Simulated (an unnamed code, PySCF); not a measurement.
# How long does CCSD(T) take for AlICl2?

AlICl2 (SMILES [Cl][Al]([Cl])[I]) has 4 atoms, and is taken here as neutral and with spin multiplicity 1. A run at the CCSD(T)/def2-SVP level (80 basis functions) needed 13 s in the unnamed code, on 1 thread of an Arm Neoverse V1.

Neighbour distances: Al–I 2.44 Å, Al–Cl 2.07 Å. Single points, run with the unnamed code. Settings: def2-SVP (80 functions); core potential. Each run used 1 thread of an Arm Neoverse V1.

| Method | Energy (hartree) | Correlation energy (hartree) | HOMO–LUMO gap (eV) | Wall time | Notes |
| --- | --- | --- | --- | --- | --- |
| BLYP | −1460.29547 | – | 4.67 | 7.2 s |  |
| PBE | −1459.83573 | – | 4.77 | 6.3 s |  |
| r²SCAN | −1460.40474 | – | 5.46 | 16 s |  |
| HF | −1457.42149 | – | 12.29 | 2.8 s |  |
| B3LYP | −1460.50459 | – | 6.26 | 8.4 s |  |
| HSE06 | −1459.94329 | – | 6.00 | 12 s |  |
| ωB97M-V | −1460.30097 | – | 10.64 | 92 s |  |
| PBE-QIDH | −1459.38399 | – | – | 12 s | 19 frozen orbitals |
| MP2 | −1457.85357 | −0.43208 | – | 4.5 s | 19 frozen orbitals |
| RPA@PBE | −1458.07773 | −0.68818 | – | 13 s | 19 frozen orbitals |
| CCSD(T) | −1457.89573 | −0.47424 | – | 13 s | 19 frozen orbitals |

On like hardware and at like settings, r²SCAN took about 2.5 times as long as PBE, ωB97M-V about 15 times and RPA@PBE about 2.0 times. No ratio to PBE is drawn for PBE-QIDH, MP2 or CCSD(T), because of different settings or possibly different loads on the hosts. MP2 gives 91 % of the correlation energy of CCSD(T).

The geometry is the same as above. Single points with forces, computed with PySCF 2.14.0. Hardware for each run: 1 thread of an Intel Xeon at 2.7 GHz.

| Method | Basis | Energy (hartree) | HOMO–LUMO gap (eV) | Dipole (D) | Notes |
| --- | --- | --- | --- | --- | --- |
| PBE | def2-SVP (80 functions) | −1459.83573 | 4.77 | 0.43 | core potential |
| TPSS | 3-21G (70 functions) | −8046.90072 | 4.80 | 1.12 |  |
| HF | def2-SVP (80 functions) | −1457.42149 | 12.29 | 0.33 | core potential |
| PBE0 | def2-SVP (80 functions) | −1459.96590 | 6.76 | 0.44 | core potential |

The CCSD(T)/def2-SVP run was launched with `dft run input.yaml --threads 1 --pin off --max-ram 2610MiB --events-out events.jsonl --progress --plain --runs-dir runs`.

Times are wall-clock times, each measured once on a host shared with other jobs, which makes it rough. The times of the unnamed code are those of a development build of December 2026. Unless noted, its times include a search for a lower state from other starts. The results hold for the settings shown, and need not be converged.
